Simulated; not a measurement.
# Cu5H6 at 7 levels of theory: results, times and hardware

Cu5H6 has 11 atoms, and is taken here with a charge of −1 and with spin multiplicity 1. A run at the RPA@PBE/def2-TZVPD level (294 basis functions) took 32 s, on 4 threads of an Arm Neoverse V1, building on an earlier run. Every run below took under a minute.

Neighbour distances: Cu–Cu 2.30 Å, Cu–H 1.65 to 2.00 Å. Single points, computed with an electronic-structure code. Settings: def2-TZVPD (294 functions); no search from other starts; started from an earlier run. Each run used 4 threads of an Arm Neoverse V1.

| Method | Energy (hartree) | Correlation energy (hartree) | HOMO–LUMO gap (eV) | Wall time | Notes |
| --- | --- | --- | --- | --- | --- |
| PBE-D4 | −8205.23351 | – | 1.68 | 11 s | also forces |
| r²SCAN-D4 | −8206.38450 | – | 1.93 | 17 s |  |
| BHLYP-D4 | −8206.06770 | – | 4.96 | 25 s |  |
| PBE0-D4 | −8205.18816 | – | 3.35 | 25 s |  |
| B2PLYP | −8204.88648 | – | – | 29 s | 45 frozen orbitals |
| MP2 | −8200.57364 | −2.40310 | – | 19 s | 45 frozen orbitals |
| RPA@PBE | −8200.92101 | −3.01392 | – | 32 s | 45 frozen orbitals |

No ratio to PBE-D4 is drawn for the higher levels, since the runs differ in settings.

The RPA@PBE run was launched with `dft run in.yaml --threads 4 --pin off --events-out ev --progress --plain --max-ram 4787MiB`.

Times are wall-clock times, each measured once on a shared host, where other jobs can slow it. The program was a development build of December 2026, and later builds may differ in speed. The results hold for the settings shown, and need not be converged.
